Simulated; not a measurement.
# C2H5BN2 at 2 levels of theory: results, times and hardware

C2H5BN2 has 10 atoms, and is taken here with a charge of −1 and with spin multiplicity 2. A run at the CAM-B3LYP-D4/aug-cc-pVDZ level (160 basis functions) took 24 s, on 2 threads of an AMD EPYC.

Neighbour distances include: C–N 1.28 to 1.45 Å, B–N 1.39 Å, B–C 1.57 Å, N–H 1.00 Å. Single points, run with an electronic-structure code. Settings: unrestricted. Hardware for each run: 2 threads of an AMD EPYC.
- wPBEh (def2-TZVP, 185 functions; density fitting; also forces): 14 s; energy −213.40488 hartree
- CAM-B3LYP-D4 (aug-cc-pVDZ, 160 functions; no search from other starts): 24 s; energy −213.49375 hartree

No ratio is drawn from the two times, since the runs differ in settings.

The CAM-B3LYP-D4/aug-cc-pVDZ run was launched with `dft run in.yaml --threads 2 --pin off --events-out ev --progress --plain --max-ram 4352MiB`.

Each time is the wall time of a single run on a host shared with other jobs, which makes it rough. The times of the program are those of a development build of December 2026. Unless noted, its times include a search for a lower state from other starts. The results hold for the settings shown, and need not be converged.
